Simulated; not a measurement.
How long does r²SCAN take for InSiH5O2?

InSiH5O2 has 9 atoms, and is taken here as neutral and with spin multiplicity 1. A run at the r²SCAN-D4/def2-SVP level (97 basis functions) needed 5.1 s, on 1 thread of an Intel Xeon at 2.5 GHz (Skylake/Cascade Lake). Every run below took under ten seconds.

Neighbour distances: In–O 2.04 Å, Si–O 1.63 Å, Si–H 1.46 to 1.47 Å, O–H 0.95 to 0.99 Å. No bond of normal length joins InHO and SiH4O, which come within 1.66 Å. Single points, computed with an electronic-structure code. Each one ran with 1 thread of an Intel Xeon at 2.5 GHz (Skylake/Cascade Lake).

Method     Basis                    Energy (hartree)  HOMO–LUMO gap (eV)  Wall time  Notes
r²SCAN-D4  def2-SVP (97 functions)  −632.90339        4.76                5.1 s      no search from other starts; core potential
HF         STO-3G (51 functions)    −6119.02882       –                   2.0 s

No ratio is drawn from the two times, since the runs differ in settings.

The r²SCAN-D4/def2-SVP run was launched with:
    dft run input.yaml --threads 1 --pin off --max-ram 2610MiB --events-out events.jsonl --progress --plain --runs-dir runs

Times are wall-clock times, each measured once on a shared host, where other jobs can slow it. The program was a development build of December 2026, and later builds may differ in speed. Unless noted, its times include a search for a lower state from other starts. The results hold for the settings shown, and need not be converged.
